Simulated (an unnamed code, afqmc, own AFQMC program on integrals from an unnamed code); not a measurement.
C2H7ClNV: results and run times by method

C2H7ClNV has 12 atoms, and is taken here as neutral and with spin multiplicity 1. A run at the CCSD(T)/def2-QZVPP level (544 basis functions) needed 2.6 min in the unnamed code, on one NVIDIA H100 GPU and 1 thread of an AMD EPYC 7R13 (Zen 3).

Neighbour distances include: V–Cl 2.17 Å, V–N 1.59 Å, V–C 2.00 Å, N–H 1.02 Å. Single points, computed with the unnamed code. Each one ran with one NVIDIA H100 GPU and 1 thread of an AMD EPYC 7R13 (Zen 3).

Method   Basis                       Energy (hartree)  Correlation energy (hartree)  Wall time  Notes
PBE      def2-TZVP (217 functions)   −1538.93076       –                             2.9 s      unrestricted
r²SCAN   def2-TZVP (217 functions)   −1539.37471       –                             4.8 s      unrestricted
HF       def2-SVP (126 functions)    −1536.19071       –                             11 s       unrestricted
B3LYP    def2-TZVP (217 functions)   −1539.53141       –                             2.2 s      unrestricted
PBE0     def2-TZVP (217 functions)   −1538.95296       –                             2.6 s      unrestricted
ωB97M-V  def2-TZVP (217 functions)   −1539.30701       –                             5.5 s      unrestricted
B2PLYP   def2-TZVP (217 functions)   −1538.98541       –                             5.5 s      17 frozen orbitals; unrestricted
CCSD(T)  def2-TZVPP (297 functions)  −1537.76426       −1.14854                      7.5 s      17 frozen orbitals
CCSD(T)  def2-QZVPP (544 functions)  −1537.86039       −1.20852                      2.6 min    17 frozen orbitals

No ratio to PBE/def2-TZVP is drawn for the higher levels, because of different settings or searches for a lower state. ⟨S²⟩ of the unrestricted determinant reaches 1.07, against 0.00 for a pure spin state.

The geometry is the same as above. Single point, computed with afqmc (an in-house AFQMC program). Settings: def2-SVP (126 functions); 32 correlated electrons; integrals made beforehand. AFQMC/CISD (phaseless, with the CISD trial state; statistical error 0.61 millihartree) result: energy −1537.10636 hartree.

The CCSD(T)/def2-QZVPP run was launched with:
    dft run in.yaml --threads 1 --pin off --events-out ev --progress --plain --max-ram 24576MiB --backend cuda --devices 0, --max-vram 18GiB

Times are wall-clock times, each measured once on a host shared with other jobs, which makes it rough. Other jobs may have used the GPU too. The unnamed code was a development build of December 2026, and later builds may differ in speed. Unless noted, its times include a search for a lower state from other starts. The results hold for the settings shown, and need not be converged.
